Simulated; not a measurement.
# GeCl2 at 2 levels of theory: results, times and hardware

The system is a periodic cell of composition GeCl2. A run at the HSE06 level (6 atoms, 4×4×4 k mesh) needed 6.7 min, on 4 threads of an Arm Neoverse V1. Every run below took under ten minutes.

Cell: 6 atoms, space group P-1, edges of 4.335, 6.135 and 6.638 Å, angles of 78.9°, 78° and 69.8°, 26.78 Å³ per atom. Single points with forces and stress, run with an electronic-structure code. Settings: plane waves to 420 eV with PAW; a 4×4×4 k mesh; no spin polarisation. Hardware for each run: 4 threads of an Arm Neoverse V1.
- PBE-D3(BJ): 3.0 s; gap 3.02 eV, pressure 0.0 GPa, largest force 0.008 eV/Å
- HSE06 (also bands on a path, DOS, populations and fields on a grid): 6.7 min; gap 3.95 eV, pressure −0.1 GPa, largest force 0.323 eV/Å

No cost ratio is given, since the runs differ in settings. The gap is 0.93 eV wider with HSE06 than with PBE-D3(BJ).

The HSE06 run was launched with `dft run input.yaml --threads 4 --pin off --max-ram 8192MiB --backend cpu --events-out ev --progress --plain --runs-dir out`.

Each time is the wall time of a single run on a shared host, where other jobs can slow it. The times of the program are those of a development build of December 2026. Gaps are read on the k mesh, which can miss the band edges. Results belong to these settings; their convergence is not shown here.
